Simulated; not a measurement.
The cost of calculations on Sc8O12

Sc8O12 has 20 atoms, and is taken here as neutral and with spin multiplicity 1. A run at the RPA@PBE/def2-SVP level (416 basis functions) took 14 s, on one NVIDIA H100 GPU and 2 threads of an AMD EPYC 7R13 (Zen 3), building on an earlier run. Every run below took under a minute.

Neighbour distances: Sc–Sc 2.91 to 3.74 Å, Sc–O 1.85 to 2.25 Å, O–O 1.50 to 1.51 Å. Single points, run with an electronic-structure code. Settings: no search from other starts; started from an earlier run. Each run used one NVIDIA H100 GPU and 2 threads of an AMD EPYC 7R13 (Zen 3).

Method      Basis                      Energy (hartree)  Correlation energy (hartree)  HOMO–LUMO gap (eV)  Dipole (D)  Wall time  Notes
PBE-D4      def2-TZVP (732 functions)  −6987.33551       –                             0.16                2.45        11 s       density fitting; also forces
r²SCAN-D4   def2-TZVP (732 functions)  −6989.29629       –                             0.33                –           9.5 s      density fitting
PBE0-D4     def2-TZVP (732 functions)  −6987.46340       –                             1.51                –           15 s       density fitting
r²SCAN0-D4  def2-TZVP (732 functions)  −6988.95935       –                             1.63                –           7.5 s      density fitting
MP2         def2-SVP (416 functions)   −6980.17894       −4.06958                      –                   –           11 s       52 frozen orbitals
RPA@PBE     def2-SVP (416 functions)   −6981.73429       −6.16118                      –                   –           14 s       52 frozen orbitals

No ratio to PBE-D4/def2-TZVP is drawn for the higher levels, since the runs differ in settings.

The RPA@PBE/def2-SVP run was launched with:
    dft run in.yaml --threads 2 --pin off --events-out ev --progress --plain --max-ram 22528MiB --backend cuda --devices 0, --max-vram 18GiB

Times are wall-clock times, each measured once on a shared host, where other jobs can slow it. Other jobs may have used the GPU too. The times of the program are those of a development build of December 2026. The results hold for the settings shown, and need not be converged.
